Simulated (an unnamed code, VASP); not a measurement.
# What r²SCAN cost for LiAlH4

The system is a crystal of composition LiAlH4. A relaxation of cell and atoms at the r²SCAN+rVV10 level (6 atoms, 8×8×6 k mesh) finished in 79 min in VASP, with 1 MPI rank on an Intel Xeon.

Starting cell: 6 atoms, space group C2/m, edges of 5.073, 5.073 and 4.920 Å, angles of 119.8°, 119.8° and 31.4°, 9.42 Å³ per atom. Relaxation of cell and atoms, computed with VASP 6.6.1. Settings: plane waves to 830 eV with PAW (Al, H, Li_sv); an 8×8×6 k mesh; no spin polarisation. r²SCAN+rVV10 took 79 min with 1 MPI rank on an Intel Xeon. Result: relaxed volume 9.36 Å³/atom, gap 4.59 eV.

The time of r²SCAN+rVV10 includes a first relaxation with PBE, which took 27 min.

Starting cell: 6 atoms, space group C2/m, edges of 5.047, 5.047 and 4.677 Å, angles of 117.5°, 117.5° and 30.7°, 8.91 Å³ per atom. Relaxation of cell and atoms, computed with the unnamed code. Settings: plane waves to 420 eV with PAW; an 8×8×6 k mesh; no spin polarisation. PBEsol result: relaxed volume 9.42 Å³/atom, gap 3.89 eV.

Each step of the r²SCAN+rVV10 run was launched with `mpirun -np 1 vasp_std > vasp.out`.

Each time is the wall time of a single run on a host shared with other jobs, which makes it rough. The unnamed code was a development build of December 2026. Gaps are read on the k mesh, which can miss the band edges. The results hold for the settings shown, and need not be converged.
